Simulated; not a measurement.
# C4Be: results and run times by method

C4Be has 5 atoms, and is taken here with a charge of −1 and with spin multiplicity 2. A run at the CCSD(T)/def2-TZVPD level (170 basis functions) finished in 4.6 min, on 4 threads of an Arm Neoverse V1, building on an earlier run. Every run below took under five minutes.

Neighbour distances: C–C 1.25 to 1.41 Å, Be–C 1.74 to 1.76 Å. Single points, computed with an electronic-structure code. Settings: def2-TZVPD (170 functions); unrestricted; no search from other starts; started from an earlier run. Each run used 4 threads of an Arm Neoverse V1.
- PBE-D4: 2.1 s; energy −166.82344 hartree
- r²SCAN-D4: 3.9 s; energy −166.94395 hartree
- PBE0-D4: 2.5 s; energy −166.82516 hartree
- CCSD(T) (4 frozen orbitals): 4.6 min; energy −166.66721 hartree, correlation energy −0.71362 hartree

No ratio to PBE-D4 is drawn for r²SCAN-D4, PBE0-D4 or CCSD(T), because of different settings or a start from an earlier run. The highest filled level lies above zero in at least one run, where the extra charge is then held only by the finite basis.

The CCSD(T) run was launched with `dft run in.yaml --threads 4 --pin off --events-out ev --progress --plain --max-ram 3916MiB`.

Times are wall-clock times, each measured once on a host shared with other jobs, which makes it rough. The program was a development build of December 2026, and later builds may differ in speed. The results hold for the settings shown, and need not be converged.
